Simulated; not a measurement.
# Timings for CH6InO: r²SCAN, CCSD(T) and more

CH6InO (SMILES [CH3][InH2-][OH]) has 9 atoms, and is taken here with a charge of −1 and with spin multiplicity 1. A run at the CCSD(T)/def2-SVPD level (123 basis functions) needed 19 s, on 2 threads of an Arm Neoverse V1. Every run below took under a minute.

Neighbour distances include: In–O 2.13 Å, In–C 2.22 Å, In–H 1.79 Å, O–H 0.96 Å. Single points, computed with an electronic-structure code. Settings: core potential. Each run used 2 threads of an Arm Neoverse V1.

| Method | Basis | Energy (hartree) | Correlation energy (hartree) | HOMO–LUMO gap (eV) | Wall time | Notes |
| --- | --- | --- | --- | --- | --- | --- |
| PBE0 | def2-TZVPD (187 functions) | −307.02358 | – | 5.41 | 5.1 s | also forces |
| MP2 | def2-TZVPPD (235 functions) | −306.25998 | −0.76684 | – | 5.4 s | 6 frozen orbitals |
| CCSD(T) | def2-SVPD (123 functions) | −305.90459 | −0.55129 | – | 19 s | 6 frozen orbitals |

No ratio to PBE0/def2-TZVPD is drawn for MP2/def2-TZVPPD or CCSD(T)/def2-SVPD, since the runs differ in settings.

Another geometry was used too. Neighbour distances include: In–O 2.04 Å, In–C 2.23 Å, In–H 1.71 to 1.73 Å, O–H 0.96 Å. Single point, computed with an electronic-structure code. Settings: def2-SVPD (123 functions); no search from other starts; core potential. r²SCAN-D4 took 2.2 s on 2 threads of an Arm Neoverse V1. Result: energy −307.02234 hartree.

The CCSD(T)/def2-SVPD run was launched with `dft run input.yaml --threads 2 --pin off --max-ram 4350MiB --events-out events.jsonl --progress --plain --runs-dir runs`.

Times are wall-clock times, each measured once on a shared host, where other jobs can slow it. The times of the program are those of a development build of December 2026. Unless noted, its times include a search for a lower state from other starts. The results hold for the settings shown, and need not be converged.
